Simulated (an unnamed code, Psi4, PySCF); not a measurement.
# The cost of calculations on H2S2

H2S2 (SMILES SS) has 4 atoms, and is taken here as neutral and with spin multiplicity 1. A run at the CCSD(T)/aug-pcseg-2 level (146 basis functions) finished in 15 s in the unnamed code, on 1 thread of an Arm Neoverse V1.

Neighbour distances: S–S 2.05 Å, S–H 1.35 Å. Single points, run with the unnamed code.

| Method | Basis | Energy (hartree) | Correlation energy (hartree) | HOMO–LUMO gap (eV) | Wall time | Hardware | Notes |
| --- | --- | --- | --- | --- | --- | --- | --- |
| PBE | def2-TZVPP (112 functions) | −797.26870 | – | 4.37 | 3.9 s | 1 thread, Arm Neoverse V2 |  |
| SVWN5 | def2-TZVPP (112 functions) | −794.86497 | – | 4.26 | 2.6 s | 1 thread, Arm Neoverse V2 |  |
| r²SCAN | def2-TZVPP (112 functions) | −797.55472 | – | 4.87 | 6.9 s | 1 thread, Arm Neoverse V2 |  |
| HF | def2-TZVPP (112 functions) | −796.25025 | – | 13.25 | 2.1 s | 1 thread, Arm Neoverse V2 |  |
| B3LYP | def2-TZVPP (112 functions) | −797.64871 | – | 6.14 | 5.1 s | 1 thread, Arm Neoverse V2 |  |
| PBE0 | def2-TZVPP (112 functions) | −797.33276 | – | 6.63 | 5.1 s | 1 thread, Arm Neoverse V2 |  |
| ωB97M-V | def2-TZVPP (112 functions) | −797.56197 | – | 10.92 | 36 s | 1 thread, Arm Neoverse V2 |  |
| B2PLYP | def2-TZVPP (112 functions) | −797.35429 | – | – | 7.2 s | 1 thread, Arm Neoverse V2 | 10 frozen orbitals |
| MP2 | def2-TZVPP (112 functions) | −796.60765 | −0.35740 | – | 2.5 s | 1 thread, Arm Neoverse V2 | 10 frozen orbitals |
| RPA@PBE | def2-TZVPP (112 functions) | −796.84386 | −0.62151 | – | 7.2 s | 1 thread, Arm Neoverse V2 | 10 frozen orbitals |
| CCSD(T) | def2-TZVPP (112 functions) | −796.66250 | −0.41225 | – | 13 s | 1 thread, Arm Neoverse V2 | 10 frozen orbitals |
| CCSD(T) | aug-pcseg-2 (146 functions) | −796.65906 | −0.40704 | – | 15 s | 1 thread, Arm Neoverse V1 | 10 frozen orbitals |
| CCSDT | STO-3G (20 functions) | −787.55983 | −0.06936 | – | 0.14 s | 1 thread, Intel Xeon 6975P-C (Granite Rapids) | 10 frozen orbitals |
| CCSDT(Q) | STO-3G (20 functions) | −787.55985 | −0.06938 | – | 0.16 s | 1 thread, Intel Xeon 6975P-C (Granite Rapids) | 10 frozen orbitals |
| CCSDTQ | STO-3G (20 functions) | −787.55985 | −0.06939 | – | 1.4 s | 1 thread, Intel Xeon 6975P-C (Granite Rapids) | 10 frozen orbitals |
| full CI | STO-3G (20 functions) | −787.55985 | – | – | 0.18 s | 1 thread, Intel Xeon 6975P-C (Granite Rapids) | 10 frozen orbitals |

On like hardware and at like settings, r²SCAN/def2-TZVPP took about 1.8 times as long as PBE/def2-TZVPP, PBE0/def2-TZVPP about 1.3 times and MP2/def2-TZVPP about 0.64 times. A ratio under one can come from fewer iterations or a quieter host. No ratio to PBE/def2-TZVPP is drawn for some of the others, because of different hardware or settings or possibly different loads on the hosts. MP2/def2-TZVPP gives 87 % of the correlation energy of CCSD(T)/def2-TZVPP.

Neighbour distances at the start: S–S 2.05 Å, S–H 1.35 Å. Geometry optimisations, computed with the unnamed code.

| Method | Basis | Energy (hartree) | Correlation energy (hartree) | Dipole (D) | Wall time | Hardware | Notes |
| --- | --- | --- | --- | --- | --- | --- | --- |
| PBE-D4 | def2-TZVPP (112 functions) | −797.27136 | – | 1.18 | 19 s | 2 threads, Intel Xeon at 2.5 GHz (Skylake/Cascade Lake) |  |
| r²SCAN-D4 | def2-TZVPP (112 functions) | −797.55525 | – | 1.23 | 26 s | 2 threads, Intel Xeon at 2.5 GHz (Skylake/Cascade Lake) |  |
| B3LYP-D4 | def2-TZVPP (112 functions) | −797.65290 | – | 1.19 | 15 s | 2 threads, Intel Xeon at 2.5 GHz (Skylake/Cascade Lake) |  |
| B2PLYP | def2-TZVPP (112 functions) | −797.35442 | – | – | 97 s | 2 threads, Intel Xeon at 2.5 GHz (Skylake/Cascade Lake) | 10 frozen orbitals |
| MP2 | def2-TZVPP (112 functions) | −796.60780 | −0.35727 | – | 57 s | 2 threads, Intel Xeon at 2.5 GHz (Skylake/Cascade Lake) | 10 frozen orbitals |
| CCSD(T) | cc-pV(T+d)Z | −796.67737 | −0.41221 | – | 18 s | 4 threads, Intel Xeon 6975P-C (Granite Rapids) | 10 frozen orbitals |

No ratio to PBE-D4/def2-TZVPP is drawn for the higher levels, because of different hardware or settings or possibly different numbers of steps.

Neighbour distances: S–S 2.05 Å, S–H 1.35 Å. Single points, run with Psi4 1.11. Settings: def2-TZVPP (112 functions).

| Method | Energy (hartree) | Correlation energy (hartree) | HOMO–LUMO gap (eV) | Dipole (D) | Hardware | Notes |
| --- | --- | --- | --- | --- | --- | --- |
| BLYP | −797.60640 | – | 4.33 | 1.14 | 1 thread, Intel Xeon 6975P-C (Granite Rapids) |  |
| TPSS | −797.66084 | – | 4.65 | 1.19 | 1 thread, Intel Xeon 6975P-C (Granite Rapids) |  |
| HF | −796.25025 | – | 13.25 | 1.29 | 1 thread, AMD EPYC 7R43 (Zen 3) | also forces |
| B3LYP | −797.64871 | – | 6.14 | 1.18 | 1 thread, Intel Xeon 6975P-C (Granite Rapids) |  |
| B2PLYP | −797.35428 | – | – | – | 1 thread, Intel Xeon Platinum 8259CL (Cascade Lake) | 10 frozen orbitals; density fitting for correlation |
| MP2 | −796.60765 | −0.35740 | – | – | 1 thread, AMD EPYC 7R43 (Zen 3) | 10 frozen orbitals |
| MP3 | −796.64406 | −0.39381 | – | – | 1 thread, AMD EPYC 7R43 (Zen 3) | 10 frozen orbitals |
| CCSD(T) | −796.66250 | −0.41225 | – | – | 1 thread, Intel Xeon 6975P-C (Granite Rapids) | 10 frozen orbitals |

MP2 gives 87 % of the correlation energy of CCSD(T).

The geometry is the same as just above. Single points, run with PySCF 2.14.0. Settings: STO-3G (20 functions). Each one ran with 1 thread of an Arm Neoverse V1.

| Method | Energy (hartree) | Correlation energy (hartree) | HOMO–LUMO gap (eV) | Dipole (D) | Notes |
| --- | --- | --- | --- | --- | --- |
| PBE | −788.35474 | – | 5.56 | 1.12 |  |
| r²SCAN | −788.69807 | – | 6.17 | 1.14 |  |
| HF | −787.49047 | – | 16.74 | 1.13 |  |
| B3LYP | −788.73138 | – | 7.79 | 1.08 |  |
| B2PLYP | −788.40158 | – | – | – | 10 frozen orbitals |
| MP2 | −787.53819 | −0.04772 | – | – | 10 frozen orbitals |
| CISD | −787.55715 | −0.06669 | – | – | 10 frozen orbitals |
| CCSD(T) | −787.55973 | −0.06926 | – | – | 10 frozen orbitals |
| CCSDT(Q) | −787.55985 | −0.06938 | – | – | 10 frozen orbitals |

No ratio to PBE is drawn for the higher levels, because of a very short run. CCSDT(Q) lies 0.12 millihartree below CCSD(T).

The CCSD(T)/aug-pcseg-2 run was launched with `dft run job.yaml --threads 1 --pin off --max-ram 3480MiB --events-out events.jsonl --progress --plain --runs-dir runs`.

Times are wall-clock times, each measured once on a host shared with other jobs, which makes it rough. The times of the unnamed code are those of a development build of December 2026. Unless noted, its times include a search for a lower state from other starts. The results hold for the settings shown, and need not be converged.
